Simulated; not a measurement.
# Timings for Nb2N: PBE and r²SCAN

The system is a crystal of composition Nb2N. A relaxation of cell and atoms at the r²SCAN level (3 atoms, 6×6×6 k mesh) took 36 s, on 1 thread of an Arm Neoverse V2. Every run below took under a minute.

Starting cell: 3 atoms, space group R-3m, edges of 5.445 Å, angles of 31.8°, 13.26 Å³ per atom. Relaxation of cell and atoms, run with an electronic-structure code. Settings: plane waves to 500 eV with PAW; a 6×6×6 k mesh; no spin polarisation. r²SCAN took 36 s on 1 thread of an Arm Neoverse V2. Result: relaxed volume 13.64 Å³/atom, no gap.

Starting cell: 3 atoms, space group C2/m, edges of 3.296, 3.296 and 5.717 Å, angles of 116.4°, 116.4° and 51.1°, 14.02 Å³ per atom. Relaxation of cell and atoms, run with an electronic-structure code. Settings: plane waves to 420 eV with PAW; an 8×8×4 k mesh; no spin polarisation. PBE took 35 s on 1 thread of an Arm Neoverse V2. Result: relaxed volume 13.71 Å³/atom, no gap.

The r²SCAN run was launched with `dft run input.yaml --threads 1 --pin off --max-ram 2560MiB --backend cpu --events-out ev --progress --plain --runs-dir out`.

Times are wall-clock times, each measured once on a host shared with other jobs, which makes it rough. The times of the program are those of a development build of December 2026. Results belong to these settings; their convergence is not shown here.
